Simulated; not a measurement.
# Timings for ScCl3: HF and r²SCAN

ScCl3 has 4 atoms, and is taken here as neutral and with spin multiplicity 1. A run at the r²SCAN-D4/def2-SVP level (85 basis functions) needed 3.9 s, on 2 threads of an Arm Neoverse V2.

Neighbour distances: Sc–Cl 2.38 to 2.47 Å, Cl–Cl 2.23 Å. Single points, run with an electronic-structure code. Each run used 2 threads of an Arm Neoverse V2.

| Method | Basis | Energy (hartree) | HOMO–LUMO gap (eV) | Wall time | Notes |
| --- | --- | --- | --- | --- | --- |
| r²SCAN-D4 | def2-SVP (85 functions) | −2140.67775 | 0.25 | 3.9 s | no search from other starts |
| HF | STO-3G (45 functions) | −2115.94364 | – | 0.33 s |  |

No ratio is drawn from the two times, since the runs differ in settings.

The r²SCAN-D4/def2-SVP run was launched with `dft run input.yaml --threads 2 --pin off --max-ram 5220MiB --events-out events.jsonl --progress --plain --runs-dir runs`.

Times are wall-clock times, each measured once on a host shared with other jobs, which makes it rough. The times of the program are those of a development build of December 2026. Unless noted, its times include a search for a lower state from other starts. Results belong to these settings; their convergence is not shown here.
